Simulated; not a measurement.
# The cost of calculations on C2H5BGa

C2H5BGa (SMILES B[C](C)[Ga]) has 9 atoms, and is taken here as neutral and with spin multiplicity 2. A run at the r²SCAN-D4/def2-SVP level (99 basis functions) took 3.3 s, on 2 threads of an Arm Neoverse V2. Every run below took under ten seconds.

Neighbour distances include: Ga–C 2.11 Å, C–C 1.50 Å, B–C 1.48 Å, C–H 1.09 to 1.10 Å. Single points, computed with an electronic-structure code. Settings: unrestricted. Each one ran with 2 threads of an Arm Neoverse V2.

| Method | Basis | Energy (hartree) | Wall time | Notes |
| --- | --- | --- | --- | --- |
| r²SCAN-D4 | def2-SVP (99 functions) | −2028.43866 | 3.3 s | no search from other starts |
| HF | STO-3G (38 functions) | −2003.01765 | 4.2 s |  |

No cost ratio is given, since the runs differ in settings. ⟨S²⟩ of the unrestricted determinant reaches 1.61, against 0.75 for a pure spin state.

The r²SCAN-D4/def2-SVP run was launched with `dft run input.yaml --threads 2 --pin off --max-ram 4350MiB --events-out events.jsonl --progress --plain --runs-dir runs`.

Times are wall-clock times, each measured once on a shared host, where other jobs can slow it. The times of the program are those of a development build of December 2026. Unless noted, its times include a search for a lower state from other starts. Results belong to these settings; their convergence is not shown here.
